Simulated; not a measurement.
# The cost of calculations on C14H10N2O4W

C14H10N2O4W has 31 atoms, and is taken here as neutral and with spin multiplicity 1. A run at the RPA@PBE/def2-SVP level (362 basis functions) took 5.0 s, on one NVIDIA H100 GPU and 2 threads of an AMD EPYC 7R13 (Zen 3), building on an earlier run.

Neighbour distances include: W–N 2.23 Å, W–C 2.04 Å, C–O 1.16 Å, C–N 1.36 Å. Single points, run with an electronic-structure code. Settings: def2-SVP (362 functions); no search from other starts; core potential. Hardware for each run: one NVIDIA H100 GPU and 2 threads of an AMD EPYC 7R13 (Zen 3).

| Method | Energy (hartree) | Correlation energy (hartree) | HOMO–LUMO gap (eV) | Wall time | Notes |
| --- | --- | --- | --- | --- | --- |
| PBE-D4 | −1015.43121 | – | 2.04 | 2.7 s | started from an earlier run |
| r²SCAN | −1015.94984 | – | – | 3.0 s |  |
| PBE0-D4 | −1015.36151 | – | 3.57 | 2.9 s | started from an earlier run |
| MP2 | −1013.31636 | −3.29946 | – | 3.5 s | 20 frozen orbitals; started from an earlier run |
| RPA@PBE | −1014.65793 | −4.84786 | – | 5.0 s | 20 frozen orbitals; started from an earlier run |

No ratio to PBE-D4 is drawn for the higher levels, because of different settings or a start from an earlier run.

The RPA@PBE run was launched with `dft run in.yaml --threads 2 --pin off --events-out ev --progress --plain --max-ram 20480MiB --backend cuda --devices 0, --max-vram 18GiB`.

Each time is the wall time of a single run on a host shared with other jobs, which makes it rough. Other jobs may have used the GPU too. The times of the program are those of a development build of December 2026. Results belong to these settings; their convergence is not shown here.
